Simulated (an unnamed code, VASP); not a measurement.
CoAl31O47 at 3 levels of theory: results, times and hardware

The system is a supercell of composition CoAl31O47. A run at the HSE06 level (79 atoms, 1×1×1 k mesh) needed 8.0 min in VASP, on one NVIDIA H100 GPU and 4 MPI ranks on an AMD EPYC 7R13 (Zen 3).

Cell: 79 atoms, edges of 10.361 Å, angles of 55.3°, 8.87 Å³ per atom. Single points with forces and stress, run with VASP 6.6.1. Settings: a 1×1×1 k mesh; no spin polarisation.

Method  Basis                    Gap (eV)  Pressure (GPa)  Largest force (eV/Å)  Wall time  Hardware                                              Notes
PBE     PAW (Al, Co, O), 520 eV  1.37      −0.4            0.032                 6.3 min    1 MPI rank, Intel Xeon (Emerald Rapids)               also fields on a grid
r²SCAN  PAW (Al, Co, O), 580 eV  1.97      −8.2            0.266                 27 min     1 MPI rank, Intel Xeon (Emerald Rapids)               also fields on a grid
HSE06   PAW (Al, Co, O), 520 eV  2.91      −8.4            0.478                 8.0 min    1 × NVIDIA H100 + 4 MPI ranks, AMD EPYC 7R13 (Zen 3)  PRECFOCK = Fast

No ratio to PBE is drawn for r²SCAN or HSE06, since the runs differ in hardware or settings. From PBE to HSE06 the gap goes from 1.37 to 2.91 eV. The times of r²SCAN and HSE06 include a first step with PBE, which took 8.4 min and 2.2 min. A busy host probably lengthened the run of HSE06.

The cell is the same as above. Single points with forces, computed with the unnamed code. Settings: no spin polarisation. Each run used 8 threads of an AMD EPYC 9R45 (Zen 5).

Method  Basis                         k mesh         Gap (eV)  Largest force (eV/Å)  Notes
PBE     PAW (an earlier set), 420 eV  2×2×2 shifted  1.35      0.105                 started from an earlier run; also populations and analysis of states
r²SCAN  PAW (an earlier set), 500 eV  1×1×1          2.01      0.240
HSE06   PAW (an earlier set), 420 eV  1×1×1          2.92      0.474                 started from an earlier run; also populations and analysis of states

No ratio to PBE is drawn for r²SCAN or HSE06, since the runs differ in settings.

Each step of the HSE06 (VASP) run was launched with:
    mpirun -np 4 vasp_gam > vasp.out

Times are wall-clock times, each measured once on a shared host, where other jobs can slow it. Other jobs may have used the GPU too. Gaps lie between the cell's highest filled and lowest empty level on the k mesh. The 1×1×1 mesh is coarse, and a denser one would cost more. Results belong to these settings; their convergence is not shown here.
